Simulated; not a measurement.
# The cost of calculations on C4H2ClFN2

C4H2ClFN2 (SMILES Fc1cnc(Cl)cn1) has 10 atoms, and is taken here as neutral and with spin multiplicity 1. A run at the CCSD(T)/def2-SVP level (126 basis functions) finished in 55 s, on 2 threads of an Intel Xeon at 2.5 GHz (Skylake/Cascade Lake). Every run below took under a minute.

Neighbour distances include: C–Cl 1.74 Å, C–F 1.34 Å, C–N 1.32 to 1.34 Å, C–C 1.41 Å. Single points, computed with an electronic-structure code. Each one ran with 2 threads of an Intel Xeon at 2.5 GHz (Skylake/Cascade Lake).

| Method | Basis | Energy (hartree) | Correlation energy (hartree) | Wall time | Notes |
| --- | --- | --- | --- | --- | --- |
| MP2 | def2-TZVPP (287 functions) | −822.04219 | −1.44296 | 35 s | 12 frozen orbitals |
| CCSD(T) | def2-SVP (126 functions) | −821.23785 | −1.21954 | 55 s | 12 frozen orbitals |

No ratio is drawn from the two times, since the runs differ in settings.

Another geometry was used too. Neighbour distances include: C–Cl 1.71 Å, C–F 1.33 Å, C–N 1.32 Å, C–C 1.39 to 1.40 Å. Single point, computed with an electronic-structure code. Settings: def2-SVP (126 functions); no search from other starts. r²SCAN-D4 took 5.7 s on 2 threads of an Intel Xeon at 2.5 GHz (Skylake/Cascade Lake). Result: energy −822.53100 hartree, HOMO–LUMO gap 4.13 eV.

The CCSD(T)/def2-SVP run was launched with `dft run input.yaml --threads 2 --pin off --max-ram 5220MiB --events-out events.jsonl --progress --plain --runs-dir runs`.

Each time is the wall time of a single run on a shared host, where other jobs can slow it. The times of the program are those of a development build of December 2026. Unless noted, its times include a search for a lower state from other starts. Results belong to these settings; their convergence is not shown here.
